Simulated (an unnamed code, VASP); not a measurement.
# The cost of calculations on NbRh3

The system is a crystal of composition NbRh3.

Starting cell: 4 atoms, space group Pm-3m, edges of 3.865 Å, angles of 90°, 14.43 Å³ per atom. Relaxations of cell and atoms, computed with the unnamed code. Settings: no spin polarisation.
- PBE (plane waves to 420 eV with PAW (an earlier set); 8×8×8 mesh): 9.7 s on 2 threads of an Intel Xeon Platinum 8375C (Ice Lake); relaxed volume 14.74 Å³/atom, no gap
- PBEsol (plane waves to 420 eV with PAW (an earlier set); 8×8×8 mesh): 10 s on 2 threads of an Intel Xeon Platinum 8375C (Ice Lake); relaxed volume 14.22 Å³/atom, no gap
- r²SCAN (plane waves to 500 eV with PAW; 12×12×12 mesh; also fields on a grid): 82 s on 1 thread of an Arm Neoverse V2; relaxed volume 14.45 Å³/atom, no gap

No ratio to PBE is drawn for r²SCAN, since the runs differ in hardware and settings.

Another cell: 4 atoms, space group Pm-3m, edges of 3.831 Å, angles of 90°, 14.06 Å³ per atom. Single point, run with VASP 6.6.1. Settings: plane waves to 400 eV with PAW (Nb_sv, Rh_pv); a 3×3×3 k mesh; no spin polarisation; HSE06 with 1 MPI rank on an AMD EPYC 7R13 (Zen 3). Result: no gap, pressure 3.0 GPa.

Each step of the HSE06 run was launched with `mpirun -np 1 vasp_std > vasp.out`.

Times are wall-clock times, each measured once on a host shared with other jobs, which makes it rough. The times of the unnamed code are those of a development build of December 2026. The 3×3×3 mesh is coarse, and a denser one would cost more. The results hold for the settings shown, and need not be converged.
